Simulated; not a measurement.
# How long does CCSD(T) take for CH2ClFSi?

CH2ClFSi has 6 atoms, and is taken here as neutral and with spin multiplicity 1. A run at the CCSD(T)/def2-TZVPP level (174 basis functions) finished in 58 s, on 2 threads of an Intel Xeon Platinum 8175M (Skylake).

Neighbour distances include: Si–Cl 2.11 Å, Cl–F 1.93 Å, C–Cl 1.96 Å, Si–C 1.84 Å. Single points, computed with an electronic-structure code. Settings: def2-TZVPP (174 functions). Each one ran with 2 threads of an Intel Xeon Platinum 8175M (Skylake).

| Method | Energy (hartree) | Correlation energy (hartree) | HOMO–LUMO gap (eV) | Wall time | Notes |
| --- | --- | --- | --- | --- | --- |
| PBE-D4 | −888.32881 | – | – | 3.8 s |  |
| r²SCAN-D4 | −888.66918 | – | – | 5.5 s |  |
| B3LYP-D4 | −888.83285 | – | – | 5.5 s |  |
| PBE0-D4 | −888.37390 | – | 3.25 | 4.4 s |  |
| ωB97M-V | −888.69865 | – | – | 13 s |  |
| CCSD(T) | −887.60399 | −0.80680 | – | 58 s | 12 frozen orbitals |

With matching settings and hardware, r²SCAN-D4 took about 1.5 times as long as PBE-D4, ωB97M-V about 3.3 times and CCSD(T) about 15 times.

The CCSD(T) run was launched with `dft run in.yaml --threads 2 --pin off --events-out ev --progress --plain --max-ram 4352MiB`.

Each time is the wall time of a single run on a host shared with other jobs, which makes it rough. The program was a development build of December 2026, and later builds may differ in speed. Unless noted, its times include a search for a lower state from other starts. The results hold for the settings shown, and need not be converged.
